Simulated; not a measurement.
How long does HSE06 take for Sr7Sn8O24?

The system is a supercell of composition Sr7Sn8O24 with a charge of −2 per cell. A run at the HSE06 level (39 atoms, 1×1×1 shifted k mesh) finished in 11 s, on one NVIDIA GB300 GPU and 8 threads of an Arm Neoverse V2. Every run below took under a minute.

Cell: 39 atoms, edges of 8.117 Å, angles of 90°, 13.71 Å³ per atom. Single point with forces, populations and analysis of states, run with an electronic-structure code. Settings: plane waves to 420 eV with PAW; a 1×1×1 shifted k mesh; no spin polarisation; symmetry off. HSE06 took 11 s on one NVIDIA GB300 GPU and 8 threads of an Arm Neoverse V2. Result: gap 4.44 eV, largest force 0.216 eV/Å.

Starting cell: 39 atoms, edges of 8.117 Å, angles of 90°, 13.71 Å³ per atom. Its atoms' positions may differ from those above. Relaxation of the atoms, computed with an electronic-structure code. Further output: populations. Settings: plane waves to 420 eV with PAW; a 1×1×1 shifted k mesh; no spin polarisation; symmetry off. PBEsol took 9.5 s on one NVIDIA GB300 GPU and 8 threads of an Arm Neoverse V2. Result: gap 2.76 eV.

The HSE06 run was launched with:
    dft run in.yaml --threads 8 --pin off --max-ram 118750MiB --runs-dir r --events-out ev --progress --plain --backend cuda --devices 0,

Times are wall-clock times, each measured once on a host shared with other jobs, which makes it rough. Other jobs may have used the GPU too. The program was a development build of December 2026, and later builds may differ in speed. Gaps lie between the cell's highest filled and lowest empty level on the k mesh. The 1×1×1 mesh is coarse, and a denser one would cost more. The results hold for the settings shown, and need not be converged.
